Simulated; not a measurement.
# The cost of calculations on C2H4AlO

C2H4AlO (SMILES C=[C+][O][AlH2]) has 8 atoms, and is taken here with a charge of +1 and with spin multiplicity 1. A run at the r²SCAN-D4/def2-SVP level (80 basis functions) finished in 2.0 s, on 2 threads of an Intel Xeon at 2.5 GHz (Skylake/Cascade Lake). Every run below took under ten seconds.

Neighbour distances include: Al–O 1.77 Å, C–O 1.21 Å, C–C 1.26 Å, Al–H 1.52 Å. Single points, run with an electronic-structure code. Hardware for each run: 2 threads of an Intel Xeon at 2.5 GHz (Skylake/Cascade Lake).

| Method | Basis | Energy (hartree) | HOMO–LUMO gap (eV) | Wall time | Notes |
| --- | --- | --- | --- | --- | --- |
| r²SCAN-D4 | def2-SVP (80 functions) | −395.65024 | 4.14 | 2.0 s | no search from other starts |
| HF | STO-3G (28 functions) | −389.78996 | – | 0.31 s |  |

No cost ratio is given, since the runs differ in settings.

The r²SCAN-D4/def2-SVP run was launched with `dft run input.yaml --threads 2 --pin off --max-ram 4350MiB --events-out events.jsonl --progress --plain --runs-dir runs`.

Times are wall-clock times, each measured once on a host shared with other jobs, which makes it rough. The program was a development build of December 2026, and later builds may differ in speed. Unless noted, its times include a search for a lower state from other starts. Results belong to these settings; their convergence is not shown here.
